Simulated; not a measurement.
# What r²SCAN and CCSD(T) cost for C4H8GeSe

C4H8GeSe has 14 atoms, and is taken here as neutral and with spin multiplicity 1. A run at the CCSD(T)/def2-SVP level (160 basis functions) needed 44 s, on 4 threads of an Arm Neoverse V2. Every run below took under a minute.

Neighbour distances include: Ge–Se 2.39 Å, Ge–C 1.97 to 2.41 Å, C–C 1.36 to 1.52 Å, Se–H 1.48 Å. Single points, computed with an electronic-structure code. Each run used 4 threads of an Arm Neoverse V2.
- MP2 (def2-TZVPP, 332 functions; 22 frozen orbitals): 8.7 s; energy −4632.57182 hartree, correlation energy −1.19101 hartree
- CCSD(T) (def2-SVP, 160 functions; 22 frozen orbitals): 44 s; energy −4631.74014 hartree, correlation energy −1.09195 hartree

No cost ratio is given, since the runs differ in settings.

Another geometry was used too. Neighbour distances include: Ge–Se 2.37 Å, Ge–C 1.99 to 2.44 Å, C–C 1.33 to 1.50 Å, Se–H 1.44 Å. Single point, run with an electronic-structure code. Settings: def2-SVP (160 functions); no search from other starts. r²SCAN-D4 took 2.0 s on 4 threads of an Arm Neoverse V2. Result: energy −4635.00237 hartree.

The CCSD(T)/def2-SVP run was launched with `dft run input.yaml --threads 4 --pin off --max-ram 7830MiB --events-out events.jsonl --progress --plain --runs-dir runs`.

Each time is the wall time of a single run on a host shared with other jobs, which makes it rough. The times of the program are those of a development build of December 2026. Unless noted, its times include a search for a lower state from other starts. Results belong to these settings; their convergence is not shown here.
